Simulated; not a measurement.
# C3H3NaZn at 2 levels of theory: results, times and hardware

C3H3NaZn has 8 atoms, and is taken here as neutral and with spin multiplicity 1. A run at the r²SCAN-D4/def2-SVP level (103 basis functions) took 4.5 s, on 2 threads of an Intel Xeon at 2.5 GHz (Skylake/Cascade Lake). Every run below took under ten seconds.

Neighbour distances: Zn–C 2.19 to 2.37 Å, Na–C 2.26 to 2.63 Å, C–C 1.27 to 1.43 Å, C–H 1.08 to 1.09 Å. Single points, computed with an electronic-structure code. Hardware for each run: 2 threads of an Intel Xeon at 2.5 GHz (Skylake/Cascade Lake).

| Method | Basis | Energy (hartree) | HOMO–LUMO gap (eV) | Wall time | Notes |
| --- | --- | --- | --- | --- | --- |
| r²SCAN-D4 | def2-SVP (103 functions) | −2057.18550 | 1.56 | 4.5 s | no search from other starts |
| HF | STO-3G (45 functions) | −2030.86853 | – | 6.0 s |  |

No ratio is drawn from the two times, since the runs differ in settings.

The r²SCAN-D4/def2-SVP run was launched with `dft run input.yaml --threads 2 --pin off --max-ram 4350MiB --events-out events.jsonl --progress --plain --runs-dir runs`.

Times are wall-clock times, each measured once on a shared host, where other jobs can slow it. The times of the program are those of a development build of December 2026. Unless noted, its times include a search for a lower state from other starts. The results hold for the settings shown, and need not be converged.
